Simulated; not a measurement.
# Al2S2: results and run times by method

Al2S2 has 4 atoms, and is taken here as neutral and with spin multiplicity 1. A run at the CCSD(T)/def2-TZVPP level (168 basis functions) finished in 14 s, on 2 threads of an Arm Neoverse V2, building on an earlier run. Every run below took under a minute.

Neighbour distances: S–S 2.12 Å, Al–S 2.42 Å. Single points, run with an electronic-structure code. Settings: no search from other starts; started from an earlier run. Each run used 2 threads of an Arm Neoverse V2.
- PBE-D4 (def2-TZVP, 148 functions; also forces): 1.8 s; energy −1280.75695 hartree, HOMO–LUMO gap 2.66 eV, dipole 0.55 D
- r²SCAN-D4 (def2-TZVP, 148 functions): 3.8 s; energy −1281.23761 hartree, HOMO–LUMO gap 2.88 eV
- HF (def2-TZVP, 148 functions): 1.1 s; energy −1278.99345 hartree, HOMO–LUMO gap 8.64 eV
- HSE06-D4 (def2-TZVP, 148 functions): 2.1 s; energy −1280.82874 hartree, HOMO–LUMO gap 3.44 eV
- PBE0-D4 (def2-TZVP, 148 functions): 1.4 s; energy −1280.85452 hartree, HOMO–LUMO gap 4.19 eV
- CCSD(T) (def2-TZVPP, 168 functions; 20 frozen orbitals): 14 s; energy −1279.52830 hartree, correlation energy −0.53438 hartree

No ratio to PBE-D4/def2-TZVP is drawn for the higher levels, since the runs differ in settings.

The CCSD(T)/def2-TZVPP run was launched with `dft run in.yaml --threads 2 --pin off --events-out ev --progress --plain --max-ram 4352MiB`.

Each time is the wall time of a single run on a host shared with other jobs, which makes it rough. The times of the program are those of a development build of December 2026. The results hold for the settings shown, and need not be converged.
